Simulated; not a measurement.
# Timings for C2H8BNO: PBE, CCSD(T) and more

C2H8BNO has 13 atoms, and is taken here as neutral and with spin multiplicity 1. A run at the CCSD(T)/def2-TZVPP level (267 basis functions) needed 98 s, on 8 threads of an Arm Neoverse V1. Every run below took under five minutes.

Neighbour distances include: B–O 1.38 Å, C–N 1.44 Å, B–N 1.41 Å, B–C 1.58 Å. The geometry need not be a minimum. Single points, computed with an electronic-structure code. Each run used 8 threads of an Arm Neoverse V1.

| Method | Basis | Energy (hartree) | Correlation energy (hartree) | HOMO–LUMO gap (eV) | Wall time | Notes |
| --- | --- | --- | --- | --- | --- | --- |
| LDA | def2-TZVPP (267 functions) | −234.01377 | – | – | 0.75 s |  |
| PBE-D4 | def2-TZVPP (267 functions) | −235.75219 | – | – | 1.1 s |  |
| B97M-V | def2-TZVPP (267 functions) | −236.03228 | – | – | 4.7 s |  |
| r²SCAN-D4 | def2-TZVPP (267 functions) | −235.91655 | – | – | 2.3 s |  |
| HF | STO-3G (33 functions) | −231.52939 | – | – | 0.10 s |  |
| B3LYP-D4 | def2-TZVPP (267 functions) | −236.07810 | – | – | 1.4 s |  |
| PBE0-D4 | def2-TZVPP (267 functions) | −235.77802 | – | 7.79 | 1.6 s |  |
| ωB97M-V | def2-TZVPP (267 functions) | −235.94517 | – | – | 4.0 s |  |
| B2PLYP | def2-TZVPP (267 functions) | −235.85625 | – | – | 2.8 s | 5 frozen orbitals |
| MP2 | def2-QZVPP (525 functions) | −235.57129 | −0.96961 | – | 14 s | 5 frozen orbitals |
| RPA@PBE | def2-TZVPP (267 functions) | −236.01799 | −1.47718 | – | 3.1 s | 5 frozen orbitals |
| CCSD(T) | def2-TZVPP (267 functions) | −235.57216 | −0.98190 | – | 98 s | 5 frozen orbitals |

On like hardware and at like settings, B2PLYP/def2-TZVPP took about 2.4 times as long as PBE-D4/def2-TZVPP, RPA@PBE/def2-TZVPP about 2.7 times and CCSD(T)/def2-TZVPP about 85 times. No ratio to PBE-D4/def2-TZVPP is drawn for MP2/def2-QZVPP, since the runs differ in settings.

The CCSD(T)/def2-TZVPP run was launched with `dft run in.yaml --threads 8 --pin off --events-out ev --progress --plain --max-ram 19148MiB`.

Each time is the wall time of a single run on a shared host, where other jobs can slow it. The times of the program are those of a development build of December 2026. Unless noted, its times include a search for a lower state from other starts. The results hold for the settings shown, and need not be converged.
